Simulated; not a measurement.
# What PBE and PBE0 cost for C2N2Se

C2N2Se has 5 atoms, and is taken here as neutral and with spin multiplicity 3, which need not be its ground state. A run at the PBE0-D4/def2-TZVP level (172 basis functions) needed 6.0 s, on 4 threads of an Arm Neoverse V1. Every run below took under ten seconds.

Neighbour distances: C–Se 1.84 Å, C–N 1.16 Å. Single points, computed with an electronic-structure code. Settings: def2-TZVP (172 functions); unrestricted; no search from other starts. Each run used 4 threads of an Arm Neoverse V1.

| Method | Energy (hartree) | Wall time | Notes |
| --- | --- | --- | --- |
| PBE-D4 | −2586.55894 | 2.5 s | started from an earlier run |
| r²SCAN-D4 | −2587.00735 | 6.0 s | started from an earlier run |
| PBE0-D4 | −2586.61494 | 6.0 s |  |

No ratio to PBE-D4 is drawn for r²SCAN-D4 or PBE0-D4, because of different settings or a start from an earlier run.

The PBE0-D4 run was launched with `dft run in.yaml --threads 4 --pin off --events-out ev --progress --plain --max-ram 3916MiB`.

Times are wall-clock times, each measured once on a shared host, where other jobs can slow it. The times of the program are those of a development build of December 2026. The results hold for the settings shown, and need not be converged.
